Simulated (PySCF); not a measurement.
What B97-D and PBE0 cost for C4H12N2

C4H12N2 (SMILES CC(N)CCN) has 18 atoms, and is taken here as neutral and with spin multiplicity 1. An NMR calculation at the PBE0/pcSseg-1 level (162 basis functions) needed 19 s in PySCF, on 1 thread of an Arm Neoverse V2. Every run below took under a minute.

Neighbour distances: C–N 1.46 Å, C–C 1.53 Å, N–H 1.01 to 1.02 Å, C–H 1.09 to 1.10 Å. NMR calculations, run with PySCF 2.14.0 (with in-house routines). Settings: density fitting. Hardware for each run: 1 thread of an Arm Neoverse V2.

Method  Basis                     Mean C shielding (ppm)  Mean H shielding (ppm)  HOMO–LUMO gap (eV)  Wall time  Notes
B97-D   6-31G-J (120 functions)   143.6                   31.60                   6.33                15 s
PBE0    pcSseg-1 (162 functions)  143.6                   30.31                   8.16                19 s       also field gradients and fields on a grid

No ratio is drawn from the two times, since the runs differ in settings.

Times are wall-clock times, each measured once on a host shared with other jobs, which makes it rough. Results belong to these settings; their convergence is not shown here.
